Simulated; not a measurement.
# ZnSiNHF at 2 levels of theory: results, times and hardware

ZnSiNHF (SMILES F[SiH]=[N][Zn]) has 5 atoms, and is taken here as neutral and with spin multiplicity 2. A run at the r²SCAN-D4/def2-SVP level (82 basis functions) took 6.9 s, on 1 thread of an Arm Neoverse V1.

Neighbour distances: Zn–N 2.01 Å, Si–F 1.61 Å, Si–N 1.60 Å, Si–H 1.45 Å. Single points, computed with an electronic-structure code. Settings: unrestricted. Hardware for each run: 1 thread of an Arm Neoverse V1.
- r²SCAN-D4 (def2-SVP, 82 functions; no search from other starts): 6.9 s; energy −2223.48861 hartree
- HF (STO-3G, 38 functions): 12 s; energy −2195.37128 hartree

No cost ratio is given, since the runs differ in settings. ⟨S²⟩ of the unrestricted determinant reaches 2.23, against 0.75 for a pure spin state.

The r²SCAN-D4/def2-SVP run was launched with `dft run input.yaml --threads 1 --pin off --max-ram 2610MiB --events-out events.jsonl --progress --plain --runs-dir runs`.

Each time is the wall time of a single run on a shared host, where other jobs can slow it. The times of the program are those of a development build of December 2026. Unless noted, its times include a search for a lower state from other starts. The results hold for the settings shown, and need not be converged.
